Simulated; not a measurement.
Timings for CH6FO: PBE, CCSD(T) and more

CH6FO (SMILES CF.[OH3+]) has 9 atoms, and is taken here with a charge of +1 and with spin multiplicity 1. A run at the CCSD(T)/def2-TZVPPD level (219 basis functions) finished in 46 s, on 4 threads of an Arm Neoverse V2.

Neighbour distances: C–F 1.45 Å, O–H 0.97 to 1.06 Å, C–H 1.09 Å. No bond of normal length joins H3O and CH3F, which come within 1.33 Å. Single points, computed with an electronic-structure code. Each run used 4 threads of an Arm Neoverse V2.

Method     Basis                        Energy (hartree)  Correlation energy (hartree)  Wall time  Notes
BLYP-D4    def2-TZVPPD (219 functions)  −216.54106        –                             1.2 s
PBE-D4     def2-TZVPPD (219 functions)  −216.34881        –                             1.1 s
B97M-V     def2-TZVPPD (219 functions)  −216.51718        –                             3.8 s
r²SCAN-D4  def2-TZVPPD (219 functions)  −216.47606        –                             1.9 s
HF         STO-3G (21 functions)        −212.55968        –                             0.05 s
B3LYP-D4   def2-TZVPPD (219 functions)  −216.59538        –                             1.6 s
HSE06-D4   def2-TZVPPD (219 functions)  −216.34666        –                             1.6 s
ωB97M-V    def2-TZVPPD (219 functions)  −216.49655        –                             4.3 s
B2PLYP     def2-TZVPPD (219 functions)  −216.44091        –                             2.8 s      3 frozen orbitals
MP2        def2-QZVPPD (393 functions)  −216.24019        −0.75133                      9.0 s      3 frozen orbitals
CCSD(T)    def2-TZVPPD (219 functions)  −216.22293        −0.74333                      46 s       3 frozen orbitals

On like hardware and at like settings, ωB97M-V/def2-TZVPPD took about 4.1 times as long as PBE-D4/def2-TZVPPD, B2PLYP/def2-TZVPPD about 2.6 times and CCSD(T)/def2-TZVPPD about 43 times. No ratio to PBE-D4/def2-TZVPPD is drawn for MP2/def2-QZVPPD, since the runs differ in settings.

The CCSD(T)/def2-TZVPPD run was launched with:
    dft run in.yaml --threads 4 --pin off --events-out ev --progress --plain --max-ram 9574MiB

Each time is the wall time of a single run on a shared host, where other jobs can slow it. The times of the program are those of a development build of December 2026. Unless noted, its times include a search for a lower state from other starts. The results hold for the settings shown, and need not be converged.
